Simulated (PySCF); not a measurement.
[The picture that belongs here is missing.]

H$_{4}$O$_{2}$, SMILES `O.O`. Deformation density (molecule less spherical free atoms at the same positions), surfaces at ±0.2 e/Å³; purple: gain, green: loss.

Computed with PySCF, HF/6-311+G**, geometry: GFN2-xTB.

Describe the bonding that the map shows.

Answer. O1–H2: +0.74 e/Å³ at the bond critical point (bond length 0.96 Å). O4–H5 and O4–H6: +0.72 e/Å³ at the bond critical point (bond length 0.96 Å). O1–H3: +0.67 e/Å³ at the bond critical point (bond length 0.97 Å). In all, 1.3 electrons are displaced relative to the promolecule.

Where do the Hirshfeld charges lie?

Answer. The most positive Hirshfeld charge is on H5 and H6 (+0.19 e), the most negative on O1 (−0.39 e).

Command: `OMP_NUM_THREADS=1 python input.py`. 2.9 s on 1 thread of Intel(R) Xeon(R) Processor @ 2.30GHz, on a shared host, peak memory 0.25 GiB
